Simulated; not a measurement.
# The cost of calculations on C2H4CuFSi

C2H4CuFSi has 9 atoms, and is taken here as neutral and with spin multiplicity 1. A run at the r²SCAN-D4/def2-SVP level (111 basis functions) took 1.7 s, on 2 threads of an Intel Xeon 6975P-C (Granite Rapids). Every run below took under ten seconds.

Neighbour distances include: Cu–Si 2.24 Å, Cu–C 1.98 Å, Si–F 1.63 Å, C–C 1.33 Å. Single points, computed with an electronic-structure code. Hardware for each run: 2 threads of an Intel Xeon 6975P-C (Granite Rapids).

| Method | Basis | Energy (hartree) | HOMO–LUMO gap (eV) | Wall time | Notes |
| --- | --- | --- | --- | --- | --- |
| r²SCAN-D4 | def2-SVP (111 functions) | −2107.85327 | 1.25 | 1.7 s | no search from other starts |
| HF | STO-3G (46 functions) | −2081.00039 | – | 2.0 s |  |

No cost ratio is given, since the runs differ in settings.

The r²SCAN-D4/def2-SVP run was launched with `dft run input.yaml --threads 2 --pin off --max-ram 4350MiB --events-out events.jsonl --progress --plain --runs-dir runs`.

Times are wall-clock times, each measured once on a shared host, where other jobs can slow it. The program was a development build of December 2026, and later builds may differ in speed. Unless noted, its times include a search for a lower state from other starts. The results hold for the settings shown, and need not be converged.
